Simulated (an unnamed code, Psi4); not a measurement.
# What CCSDT cost for CH4AlNO

CH4AlNO has 8 atoms, and is taken here with a charge of +1 and with spin multiplicity 2. A run at the CCSDT/ANO-RCC-MB level (28 basis functions) finished in 8.1 s in the unnamed code, on 1 thread of an AMD EPYC 9R14 (Zen 4).

Neighbour distances include: Al–O 1.73 Å, Al–N 1.76 Å, Al–C 2.24 Å, C–O 1.42 Å. Single point, computed with the unnamed code. Settings: ANO-RCC-MB (28 functions); restricted open-shell; scalar-relativistic; low accuracy setting. CCSDT (8 frozen orbitals) took 8.1 s on 1 thread of an AMD EPYC 9R14 (Zen 4). Result: energy −411.65951 hartree, correlation energy −0.20500 hartree.

Another geometry was used too. Neighbour distances include: Al–O 1.78 Å, Al–N 1.79 Å, Al–C 2.28 Å, C–O 1.44 Å. Single point, run with Psi4 1.11. Settings: def2-SVPD (119 functions); unrestricted; density fitting; PBE. Result: energy −412.09867 hartree.

The CCSDT/ANO-RCC-MB run was launched with `dft run molecule.yaml --threads 1 --pin off --max-ram 2610MiB --events-out events.jsonl --progress --plain --runs-dir runs`.

Times are wall-clock times, each measured once on a host shared with other jobs, which makes it rough. The unnamed code was a development build of December 2026, and later builds may differ in speed. Unless noted, its times include a search for a lower state from other starts. The results hold for the settings shown, and need not be converged.
